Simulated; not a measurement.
# The cost of calculations on Sn30Bi2Te32

The system is a supercell of composition Sn30Bi2Te32. A run at the HSE06 level (64 atoms, 1×1×1 shifted k mesh) needed 2.5 min, on one NVIDIA H100 GPU and 4 threads of an AMD EPYC 7R13 (Zen 3). Every run below took under five minutes.

Cell: 64 atoms, edges of 12.569 Å, angles of 90°, 31.03 Å³ per atom. Single point with forces, populations, fields on a grid and analysis of states, computed with an electronic-structure code. Settings: plane waves to 420 eV with PAW; a 1×1×1 shifted k mesh; no spin polarisation; symmetry off. HSE06 took 2.5 min on one NVIDIA H100 GPU and 4 threads of an AMD EPYC 7R13 (Zen 3). Result: largest force 0.023 eV/Å.

At one k point in this cell, the results of HSE06 may be off.

Starting cell: 64 atoms, edges of 12.569 Å, angles of 90°, 31.03 Å³ per atom. Its atoms' positions may differ from those above. Relaxation of the atoms, run with an electronic-structure code. Further output: populations. Settings: plane waves to 420 eV with PAW; a 1×1×1 shifted k mesh; no spin polarisation; symmetry off. PBEsol took 9.6 s on one NVIDIA H100 GPU and 4 threads of an AMD EPYC 7R13 (Zen 3). Result: no gap.

The HSE06 run was launched with `dft run in.yaml --threads 4 --pin off --max-ram 61750MiB --runs-dir r --events-out ev --progress --plain --backend cuda --devices 0, --max-vram 37GiB`.

Each time is the wall time of a single run on a host shared with other jobs, which makes it rough. Other jobs may have used the GPU too. The program was a development build of December 2026, and later builds may differ in speed. The 1×1×1 mesh is coarse, and a denser one would cost more. The results hold for the settings shown, and need not be converged.
